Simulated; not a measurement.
# Mn3Pd at 2 levels of theory: results, times and hardware

The system is a crystal of composition Mn3Pd. A run at the r²SCAN level (4 atoms, 6×6×6 k mesh) took 21 s, on 1 thread of an Arm Neoverse V2. Every run below took under a minute.

Starting cell: 4 atoms, space group Pm-3m, edges of 3.735 Å, angles of 90°, 13.03 Å³ per atom. Relaxation of cell and atoms, computed with an electronic-structure code. Further output: populations. Settings: plane waves to 420 eV with PAW; a 6×6×6 k mesh; spin-polarised. PBE took 21 s on 1 thread of an AMD EPYC 7R43 (Zen 3). Result: relaxed volume 11.93 Å³/atom, no gap, net moment 1.78 μB.

Another cell: 4 atoms, space group Pm-3m, edges of 3.769 Å, angles of 90°, 13.39 Å³ per atom. Single point with forces, stress and populations, computed with an electronic-structure code. Settings: plane waves to 500 eV with PAW; a 6×6×6 k mesh; spin-polarised. r²SCAN took 21 s on 1 thread of an Arm Neoverse V2. Result: no gap, pressure 20.8 GPa, net moment 11.86 μB.

The r²SCAN run was launched with `dft run input.yaml --threads 1 --pin off --max-ram 2560MiB --backend cpu --events-out ev --progress --plain --runs-dir out`.

Times are wall-clock times, each measured once on a shared host, where other jobs can slow it. The times of the program are those of a development build of December 2026. Some runs may not have reached the lowest state. Results belong to these settings; their convergence is not shown here.
